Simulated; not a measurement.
How long does CCSD(T) take for SiH4O4?

SiH4O4 has 9 atoms, and is taken here as neutral and with spin multiplicity 1. A run at the CCSD(T)/def2-TZVPP level (222 basis functions) needed 96 s, on 4 threads of an Intel Xeon Platinum 8581C (Emerald Rapids), building on an earlier run. Every run below took under five minutes.

Neighbour distances: Si–O 1.72 to 2.17 Å, O–O 1.46 to 1.47 Å, Si–H 1.48 to 1.49 Å, O–H 0.97 Å. Single points, run with an electronic-structure code. Settings: no search from other starts; started from an earlier run. Hardware for each run: 4 threads of an Intel Xeon Platinum 8581C (Emerald Rapids).

Method     Basis                       Energy (hartree)  Correlation energy (hartree)  HOMO–LUMO gap (eV)  Dipole (D)  Wall time  Notes
PBE-D4     def2-TZVP (185 functions)   −592.36566        –                             3.07                4.81        1.0 s      also forces
r²SCAN-D4  def2-TZVP (185 functions)   −592.64372        –                             3.92                –           1.4 s
B3LYP-D4   def2-TZVP (185 functions)   −592.84035        –                             5.38                –           1.2 s
PBE0-D4    def2-TZVP (185 functions)   −592.37056        –                             5.99                –           1.2 s
ωB97M-V    def2-TZVP (185 functions)   −592.70485        –                             10.22               –           2.9 s
CCSD(T)    def2-TZVPP (222 functions)  −591.86422        −1.16388                      –                   –           96 s       9 frozen orbitals

No ratio to PBE-D4/def2-TZVP is drawn for the higher levels, since the runs differ in settings.

The CCSD(T)/def2-TZVPP run was launched with:
    dft run in.yaml --threads 4 --pin off --events-out ev --progress --plain --max-ram 3916MiB

Each time is the wall time of a single run on a shared host, where other jobs can slow it. The program was a development build of December 2026, and later builds may differ in speed. The results hold for the settings shown, and need not be converged.
